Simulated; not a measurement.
# C29H12N4ORu: results and run times by method

C29H12N4ORu has 47 atoms, and is taken here with a charge of −1 and with spin multiplicity 2. A run at the PBE0-D4/def2-SVP level (567 basis functions) finished in 29 s, on one NVIDIA H100 GPU and 2 threads of an AMD EPYC 7R13 (Zen 3). Every run below took under a minute.

Neighbour distances include: Ru–N 2.06 Å, Ru–C 1.77 Å, C–O 1.17 Å, C–N 1.38 Å. Single points, run with an electronic-structure code. Settings: def2-SVP (567 functions); unrestricted; no search from other starts; density fitting; core potential. Hardware for each run: one NVIDIA H100 GPU and 2 threads of an AMD EPYC 7R13 (Zen 3).
- PBE-D4 (started from an earlier run): 23 s; energy −1498.85385 hartree
- revPBE-D4 (started from an earlier run): 24 s; energy −1500.38072 hartree
- B97M-V (started from an earlier run): 29 s; energy −1500.38258 hartree
- r²SCAN-D4 (started from an earlier run): 21 s; energy −1499.68690 hartree
- PBE0-D4: 29 s; energy −1498.82438 hartree
- ωB97M-V (started from an earlier run): 44 s; energy −1499.81847 hartree

No ratio to PBE-D4 is drawn for the higher levels, because of different settings or a start from an earlier run. A busy host probably lengthened the runs of PBE-D4, revPBE-D4 and PBE0-D4.

The PBE0-D4 run was launched with `dft run in.yaml --threads 2 --pin off --events-out ev --progress --plain --max-ram 32768MiB --backend cuda --devices 0, --max-vram 18GiB`.

Times are wall-clock times, each measured once on a shared host, where other jobs can slow it. Other jobs may have used the GPU too. The times of the program are those of a development build of December 2026. Results belong to these settings; their convergence is not shown here.
